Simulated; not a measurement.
What r²SCAN and CCSD(T) cost for C5H3FO2Se

C5H3FO2Se (SMILES O=C(O)c1c[se]cc1F) has 12 atoms, and is taken here as neutral and with spin multiplicity 1. A run at the CCSD(T)/def2-SVP level (159 basis functions) finished in 1.7 min, on 4 threads of an Arm Neoverse V1. Every run below took under five minutes.

Neighbour distances include: C–Se 1.84 to 1.85 Å, C–F 1.32 Å, C–O 1.20 to 1.34 Å, C–C 1.36 to 1.48 Å. Single points, run with an electronic-structure code. Each run used 4 threads of an Arm Neoverse V1.

Method   Basis                       Energy (hartree)  Correlation energy (hartree)  Wall time  Notes
MP2      def2-TZVPP (338 functions)  −2842.01373       −1.75696                      18 s       17 frozen orbitals
CCSD(T)  def2-SVP (159 functions)    −2840.92966       −1.49359                      1.7 min    17 frozen orbitals

No cost ratio is given, since the runs differ in settings.

Another geometry was used too. Neighbour distances include: C–Se 1.84 to 1.85 Å, C–F 1.33 Å, C–O 1.20 to 1.35 Å, C–C 1.36 to 1.47 Å. Single point, run with an electronic-structure code. Settings: def2-SVP (159 functions); no search from other starts. r²SCAN-D4 took 3.3 s on 4 threads of an Arm Neoverse V1. Result: energy −2843.32737 hartree.

The CCSD(T)/def2-SVP run was launched with:
    dft run input.yaml --threads 4 --pin off --max-ram 7830MiB --events-out events.jsonl --progress --plain --runs-dir runs

Each time is the wall time of a single run on a shared host, where other jobs can slow it. The program was a development build of December 2026, and later builds may differ in speed. Unless noted, its times include a search for a lower state from other starts. The results hold for the settings shown, and need not be converged.
